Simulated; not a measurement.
# BSi2SbH6 at 2 levels of theory: results, times and hardware

BSi2SbH6 has 10 atoms, and is taken here as neutral and with spin multiplicity 1. A run at the r²SCAN-D4/def2-SVP level (106 basis functions) finished in 1.1 s, on 2 threads of an Intel Xeon 6975P-C (Granite Rapids). Every run below took under ten seconds.

Neighbour distances include: Si–Sb 2.48 Å, Si–Si 2.33 Å, B–Si 2.00 Å, Si–H 1.47 Å. Single points, run with an electronic-structure code. Each run used 2 threads of an Intel Xeon 6975P-C (Granite Rapids).

| Method | Basis | Energy (hartree) | HOMO–LUMO gap (eV) | Wall time | Notes |
| --- | --- | --- | --- | --- | --- |
| r²SCAN-D4 | def2-SVP (106 functions) | −847.42422 | 0.54 | 1.1 s | no search from other starts; core potential |
| HF | STO-3G (56 functions) | −6850.35925 | – | 0.66 s |  |

No cost ratio is given, since the runs differ in settings.

The r²SCAN-D4/def2-SVP run was launched with `dft run input.yaml --threads 2 --pin off --max-ram 4350MiB --events-out events.jsonl --progress --plain --runs-dir runs`.

Each time is the wall time of a single run on a host shared with other jobs, which makes it rough. The times of the program are those of a development build of December 2026. Unless noted, its times include a search for a lower state from other starts. The results hold for the settings shown, and need not be converged.
